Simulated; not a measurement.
# C5H2BrClO2: results and run times by method

C5H2BrClO2 (SMILES O=c1occ(Cl)cc1Br) has 11 atoms, and is taken here as neutral and with spin multiplicity 1. A run at the CCSD(T)/def2-SVP level (158 basis functions) needed 81 s, on 4 threads of an Arm Neoverse V1.

Neighbour distances include: C–Br 1.88 Å, C–Cl 1.74 Å, C–O 1.21 to 1.43 Å, C–C 1.37 to 1.47 Å. Single points, run with an electronic-structure code. Each one ran with 4 threads of an Arm Neoverse V1.
- MP2 (def2-TZVPP, 335 functions; 21 frozen orbitals): 16 s; energy −3373.94276 hartree, correlation energy −1.69538 hartree
- CCSD(T) (def2-SVP, 158 functions; 21 frozen orbitals): 81 s; energy −3372.82563 hartree, correlation energy −1.44796 hartree

No ratio is drawn from the two times, since the runs differ in settings.

Another geometry was used too. Neighbour distances include: C–Br 1.88 Å, C–Cl 1.72 Å, C–O 1.20 to 1.38 Å, C–C 1.35 to 1.46 Å. Single point, computed with an electronic-structure code. Settings: def2-SVP (158 functions); no search from other starts. r²SCAN-D4 took 2.6 s on 4 threads of an Arm Neoverse V1. Result: energy −3375.59305 hartree.

The CCSD(T)/def2-SVP run was launched with `dft run input.yaml --threads 4 --pin off --max-ram 7830MiB --events-out events.jsonl --progress --plain --runs-dir runs`.

Each time is the wall time of a single run on a shared host, where other jobs can slow it. The times of the program are those of a development build of December 2026. Unless noted, its times include a search for a lower state from other starts. The results hold for the settings shown, and need not be converged.
